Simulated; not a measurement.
BNH5OF3 at 2 levels of theory: results, times and hardware

BNH5OF3 has 11 atoms, and is taken here as neutral and with spin multiplicity 1. A geometry optimisation at the PBE0/def2-SVP level (109 basis functions) finished in 37 s, on 2 threads of an Intel Xeon 6975P-C (Granite Rapids). Every run below took under five minutes.

Neighbour distances at the start include: B–F 1.32 Å, B–N 1.48 Å, F–H 0.91 Å, O–H 0.96 to 0.97 Å. No bond of normal length joins BNH2F2, H2O and HF, which come within 2.18 Å. Geometry optimisation, computed with an electronic-structure code. Settings: def2-SVP (109 functions). PBE0 took 37 s on 2 threads of an Intel Xeon 6975P-C (Granite Rapids). Result: energy −456.77399 hartree, dipole 2.70 D.

Neighbour distances at the start include: B–F 1.33 Å, B–N 1.48 Å, F–H 0.91 Å, O–H 0.97 Å. No bond of normal length joins BNH2F2, HF and H2O, which come within 2.26 Å. Geometry optimisation, run with an electronic-structure code. Settings: cc-pVDZ (109 functions). r²SCAN took 89 s on 4 threads of an Arm Neoverse N1. Result: energy −457.40519 hartree, dipole 4.31 D.

The PBE0/def2-SVP run was launched with:
    dft run input.yaml --threads 2 --pin off --max-ram 3072MiB --backend cpu --events-out ev --progress --plain --runs-dir out

Each time is the wall time of a single run on a shared host, where other jobs can slow it. The times of the program are those of a development build of December 2026. Unless noted, its times include a search for a lower state from other starts. The results hold for the settings shown, and need not be converged.
